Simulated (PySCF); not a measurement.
# The cost of calculations on C4H10BN

C4H10BN (SMILES C=CB(C)NC) has 16 atoms, and is taken here as neutral and with spin multiplicity 1. An NMR calculation at the PBE0/6-31++G** level (168 basis functions) finished in 12 s in PySCF, on 1 thread of an Intel Xeon 6975P-C (Granite Rapids). Every run below took under a minute.

Neighbour distances include: C–N 1.45 Å, C–C 1.34 Å, B–N 1.41 Å, B–C 1.57 to 1.59 Å. NMR calculations, run with PySCF 2.14.0 (with in-house routines). Settings: density fitting. Each run used 1 thread of an Intel Xeon 6975P-C (Granite Rapids).

| Method | Basis | Mean C shielding (ppm) | Mean H shielding (ppm) | HOMO–LUMO gap (eV) | Wall time |
| --- | --- | --- | --- | --- | --- |
| BP86 | pcSseg-1 (152 functions) | 100.6 | 28.08 | 4.45 | 16 s |
| PBE0 | 6-31++G** (168 functions) | 121.5 | 28.17 | 6.48 | 12 s |

No cost ratio is given, since the runs differ in settings.

Times are wall-clock times, each measured once on a shared host, where other jobs can slow it. Results belong to these settings; their convergence is not shown here.
